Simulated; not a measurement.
# Li8Ba8F23 at 2 levels of theory: results, times and hardware

The system is a supercell of composition Li8Ba8F23. A run at the HSE06 level (39 atoms, 1×1×1 shifted k mesh) needed 8.6 s, on one NVIDIA GB200 GPU and 8 threads of an Arm Neoverse V2. Every run below took under ten seconds.

Cell: 39 atoms, edges of 7.917 Å, angles of 90°, 12.72 Å³ per atom. Single point with forces, populations and analysis of states, run with an electronic-structure code. Settings: plane waves to 420 eV with PAW; a 1×1×1 shifted k mesh; spin-polarised; symmetry off. HSE06 took 8.6 s on one NVIDIA GB200 GPU and 8 threads of an Arm Neoverse V2. Result: gap 2.04 eV, largest force 0.083 eV/Å, net moment 1.00 μB.

Starting cell: 39 atoms, edges of 7.917 Å, angles of 90°, 12.72 Å³ per atom. Its atoms' positions may differ from those above. Relaxation of the atoms, computed with an electronic-structure code. Further output: populations. Settings: plane waves to 420 eV with PAW; a 1×1×1 shifted k mesh; spin-polarised; symmetry off. PBEsol took 2.8 s on one NVIDIA GB200 GPU and 8 threads of an Arm Neoverse V2. Result: gap 1.27 eV, net moment 1.00 μB.

The HSE06 run was launched with `dft run in.yaml --threads 8 --pin off --max-ram 118750MiB --runs-dir r --events-out ev --progress --plain --backend cuda --devices 0, --max-vram 170GiB`.

Each time is the wall time of a single run on a host shared with other jobs, which makes it rough. Other jobs may have used the GPU too. The program was a development build of December 2026, and later builds may differ in speed. With spin, its times can include a search for a lower state. Gaps lie between the cell's highest filled and lowest empty level on the k mesh. The 1×1×1 mesh is coarse, and a denser one would cost more. The results hold for the settings shown, and need not be converged.
